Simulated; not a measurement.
ZrSiH4O4Cl4: results and run times by method

ZrSiH4O4Cl4 has 14 atoms, and is taken here as neutral and with spin multiplicity 1. A run at the CCSD(T)/def2-TZVPP level needed 48 s, on one NVIDIA H100 GPU and 4 threads of an AMD EPYC 7R13 (Zen 3).

Neighbour distances include: Zr–Cl 2.94 Å, Zr–Si 3.37 Å, Zr–O 1.90 to 2.13 Å, Si–Cl 2.03 to 2.16 Å. The geometry comes from a search for a transition state. Single points, run with an electronic-structure code. Settings: def2-TZVPP; core potential. Each run used one NVIDIA H100 GPU and 4 threads of an AMD EPYC 7R13 (Zen 3).

Method     Energy (hartree)  Dipole (D)  Wall time  Notes
LDA        −2472.01087       5.86        3.2 s      also forces
PBE-D4     −2480.15914       5.82        3.8 s      also forces
B97M-V     −2480.70504       5.85        4.8 s      also forces
r²SCAN-D4  −2481.08623       5.91        3.8 s      also forces
B3LYP-D4   −2481.45540       5.86        6.6 s      also forces
PBE0-D4    −2480.29384       5.88        4.3 s      also forces
ωB97M-V    −2481.07103       5.88        10 s       also forces
PBE-QIDH   −2479.76941       –           4.0 s
MP2        −2478.12313       –           3.3 s
CCSD(T)    −2478.27028       –           48 s

No ratio to PBE-D4 is drawn for the higher levels, because of different settings or a GPU on a shared host.

Times are wall-clock times, each measured once on a shared host, where other jobs can slow it. Other jobs may have used the GPU too. The times of the program are those of a development build of December 2026. Unless noted, its times include a search for a lower state from other starts. Results belong to these settings; their convergence is not shown here.
